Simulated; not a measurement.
# How long does r²SCAN take for InGaH3O2?

InGaH3O2 has 7 atoms, and is taken here as neutral and with spin multiplicity 2. A run at the r²SCAN-D4/def2-SVP level (101 basis functions) finished in 4.8 s, on 2 threads of an Arm Neoverse V2.

Neighbour distances: In–O 2.23 to 2.60 Å, Ga–O 1.73 Å, O–H 0.96 to 0.98 Å. No bond of normal length joins InGaH2O2 and H, which come within 2.19 Å. Single points, run with an electronic-structure code. Settings: unrestricted. Each one ran with 2 threads of an Arm Neoverse V2.
- r²SCAN-D4 (def2-SVP, 101 functions; no search from other starts; core potential): 4.8 s; energy −2266.87381 hartree
- HF (STO-3G, 58 functions): 40 s; energy −7733.19852 hartree

No ratio is drawn from the two times, since the runs differ in settings. ⟨S²⟩ of the unrestricted determinant reaches 2.42, against 0.75 for a pure spin state.

The r²SCAN-D4/def2-SVP run was launched with `dft run input.yaml --threads 2 --pin off --max-ram 4350MiB --events-out events.jsonl --progress --plain --runs-dir runs`.

Times are wall-clock times, each measured once on a host shared with other jobs, which makes it rough. The program was a development build of December 2026, and later builds may differ in speed. Unless noted, its times include a search for a lower state from other starts. The results hold for the settings shown, and need not be converged.
